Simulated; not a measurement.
# Si2H3SeCl: results and run times by method

Si2H3SeCl (SMILES Cl[SiH2][SiH+][Se]) has 7 atoms, and is taken here with a charge of +1 and with spin multiplicity 2. A run at the r²SCAN-D4/def2-SVP level (101 basis functions) finished in 2.4 s, on 2 threads of an Intel Xeon 6975P-C (Granite Rapids).

Neighbour distances: Si–Se 2.10 Å, Si–Cl 1.97 Å, Si–Si 2.47 Å, Si–H 1.46 Å. Single points, computed with an electronic-structure code. Settings: unrestricted. Each run used 2 threads of an Intel Xeon 6975P-C (Granite Rapids).
- r²SCAN-D4 (def2-SVP, 101 functions; no search from other starts): 2.4 s; energy −3441.56886 hartree
- HF (STO-3G, 48 functions): 1.7 s; energy −3400.94491 hartree

No cost ratio is given, since the runs differ in settings.

The r²SCAN-D4/def2-SVP run was launched with `dft run input.yaml --threads 2 --pin off --max-ram 4350MiB --events-out events.jsonl --progress --plain --runs-dir runs`.

Times are wall-clock times, each measured once on a host shared with other jobs, which makes it rough. The program was a development build of December 2026, and later builds may differ in speed. Unless noted, its times include a search for a lower state from other starts. Results belong to these settings; their convergence is not shown here.
